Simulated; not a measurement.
# What PBE and CCSD(T) cost for C2H4N

C2H4N has 7 atoms, and is taken here as neutral and with spin multiplicity 2. A run at the CCSD(T)/def2-TZVPP level (149 basis functions) needed 55 s, on 2 threads of an Arm Neoverse V2.

Neighbour distances: C–N 1.53 Å, C–C 1.28 Å, N–H 1.02 to 1.03 Å, C–H 1.08 Å. Single points, computed with an electronic-structure code. Settings: def2-TZVPP (149 functions); unrestricted. Each run used 2 threads of an Arm Neoverse V2.
- PBE-D4: 1.9 s; energy −133.08018 hartree
- r²SCAN-D4: 4.4 s; energy −133.16567 hartree
- B3LYP-D4: 2.4 s; energy −133.25591 hartree
- PBE0-D4: 2.5 s; energy −133.08342 hartree
- ωB97M-V: 8.0 s; energy −133.18065 hartree
- CCSD(T) (3 frozen orbitals): 55 s; energy −132.96150 hartree, correlation energy −0.57363 hartree

No ratio to PBE-D4 is drawn for the higher levels, because of different settings or searches for a lower state.

The CCSD(T) run was launched with `dft run in.yaml --threads 2 --pin off --events-out ev --progress --plain --max-ram 4352MiB`.

Each time is the wall time of a single run on a shared host, where other jobs can slow it. The times of the program are those of a development build of December 2026. Unless noted, its times include a search for a lower state from other starts. The results hold for the settings shown, and need not be converged.
